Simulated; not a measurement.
# What PBE and CCSD(T) cost for Cu2F2

Cu2F2 has 4 atoms, and is taken here as neutral and with spin multiplicity 1. A run at the CCSD(T)/def2-TZVPP level (190 basis functions) took 25 s, on 4 threads of an Arm Neoverse V2, building on an earlier run. Every run below took under a minute.

Neighbour distances: Cu–Cu 2.36 Å, Cu–F 1.75 to 1.91 Å. Single points, run with an electronic-structure code. Settings: no search from other starts. Each one ran with 4 threads of an Arm Neoverse V2.

| Method | Basis | Energy (hartree) | Correlation energy (hartree) | HOMO–LUMO gap (eV) | Dipole (D) | Wall time | Notes |
| --- | --- | --- | --- | --- | --- | --- | --- |
| PBE-D4 | def2-TZVP (152 functions) | −3480.21416 | – | 1.24 | – | 1.1 s | started from an earlier run |
| revPBE-D4 | def2-TZVP (152 functions) | −3480.62024 | – | 1.25 | – | 1.1 s | started from an earlier run |
| r²SCAN-D4 | def2-TZVP (152 functions) | −3480.77559 | – | 1.62 | 6.04 | 3.1 s | started from an earlier run; also forces |
| HF | 6-31G (72 functions) | −3476.16088 | – | 8.71 | – | 0.35 s |  |
| CAM-B3LYP-D4 | def2-TZVP (152 functions) | −3481.04540 | – | 5.84 | – | 2.2 s | started from an earlier run |
| PBE0-D4 | def2-TZVP (152 functions) | −3480.19338 | – | 3.55 | – | 1.9 s | started from an earlier run |
| ωB97X-V | def2-TZVP (152 functions) | −3480.48213 | – | 7.90 | – | 4.5 s | started from an earlier run |
| B2GP-PLYP | def2-mTZVPP (114 functions) | −3479.95541 | – | – | – | 5.5 s | 12 frozen orbitals; also forces |
| MP2 | def2-TZVP (152 functions) | −3478.25705 | −1.38684 | – | – | 1.9 s | 20 frozen orbitals; started from an earlier run |
| RPA@PBE | def2-TZVP (152 functions) | −3478.56427 | −1.82720 | – | – | 2.7 s | 20 frozen orbitals; started from an earlier run |
| CCSD(T) | def2-TZVPP (190 functions) | −3478.33034 | −1.45639 | – | – | 25 s | 20 frozen orbitals; started from an earlier run |

No ratio to PBE-D4/def2-TZVP is drawn for the higher levels, because of different settings or a start from an earlier run.

The CCSD(T)/def2-TZVPP run was launched with `dft run in.yaml --threads 4 --pin off --events-out ev --progress --plain --max-ram 3916MiB`.

Each time is the wall time of a single run on a shared host, where other jobs can slow it. The program was a development build of December 2026, and later builds may differ in speed. Results belong to these settings; their convergence is not shown here.
